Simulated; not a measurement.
# What revPBE and B3LYP cost for BSiNH6Cl2

BSiNH6Cl2 has 11 atoms, and is taken here as neutral and with spin multiplicity 1. A geometry optimisation at the B3LYP-D4/6-31G* level (99 basis functions) finished in 29 s, on 2 threads of an Intel Xeon 6975P-C (Granite Rapids).

Neighbour distances at the start include: B–Cl 1.76 Å, Si–N 1.75 Å, Si–H 1.49 Å, N–H 1.01 to 1.03 Å. No bond of normal length joins BHCl2 and SiNH5, which come within 1.88 Å. Geometry optimisation, run with an electronic-structure code. Settings: 6-31G* (99 functions). B3LYP-D4 took 29 s on 2 threads of an Intel Xeon 6975P-C (Granite Rapids). Result: energy −1293.23436 hartree, dipole 6.79 D.

Neighbour distances at the start include: B–Cl 1.76 to 1.83 Å, Si–N 1.77 Å, Si–H 1.50 to 1.51 Å, N–H 1.02 to 1.04 Å. No bond of normal length joins BHCl2 and SiNH5, which come within 2.58 Å. Geometry optimisation, run with an electronic-structure code. Settings: 6-31G* (99 functions). revPBE-D4 took 32 s on 2 threads of an Arm Neoverse V1. Result: energy −1292.93018 hartree, dipole 6.45 D.

The B3LYP-D4 run was launched with `dft run input.yaml --threads 2 --pin off --max-ram 3072MiB --backend cpu --events-out ev --progress --plain --runs-dir out`.

Each time is the wall time of a single run on a host shared with other jobs, which makes it rough. The program was a development build of December 2026, and later builds may differ in speed. Unless noted, its times include a search for a lower state from other starts. Results belong to these settings; their convergence is not shown here.
